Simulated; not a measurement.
# Timings for LuNiAl2: PBE and r²SCAN

The system is a periodic cell of composition LuNiAl2. A run at the r²SCAN level (24 atoms, 3×3×3 k mesh) took 7.8 s, on 8 threads of an Intel Xeon 6975P-C (Granite Rapids). Every run below took under a minute.

Cell: 24 atoms, space group Cmcm, edges of 7.819, 7.819 and 7.948 Å, angles of 66.8°, 66.8° and 78.4°, 17.08 Å³ per atom. Single point with forces, stress and fields on a grid, computed with an electronic-structure code. Settings: plane waves to 420 eV with PAW; a 3×3×3 k mesh; no spin polarisation. PBE took 12 s on 8 threads of an Arm Neoverse V1. Result: no gap, pressure 0.0 GPa, largest force 0.027 eV/Å.

Another cell: 24 atoms, space group Cmcm, edges of 7.769, 7.769 and 7.886 Å, angles of 66.8°, 66.8° and 78.5°, 16.74 Å³ per atom. Single point with forces and stress, computed with an electronic-structure code. Settings: plane waves to 500 eV with PAW; a 3×3×3 k mesh; no spin polarisation. r²SCAN took 7.8 s on 8 threads of an Intel Xeon 6975P-C (Granite Rapids). Result: no gap, pressure 0.0 GPa, largest force 0.028 eV/Å.

The r²SCAN run was launched with `dft run input.yaml --threads 8 --pin off --max-ram 14336MiB --backend cpu --events-out ev --progress --plain --runs-dir out`.

Each time is the wall time of a single run on a host shared with other jobs, which makes it rough. The program was a development build of December 2026, and later builds may differ in speed. The results hold for the settings shown, and need not be converged.
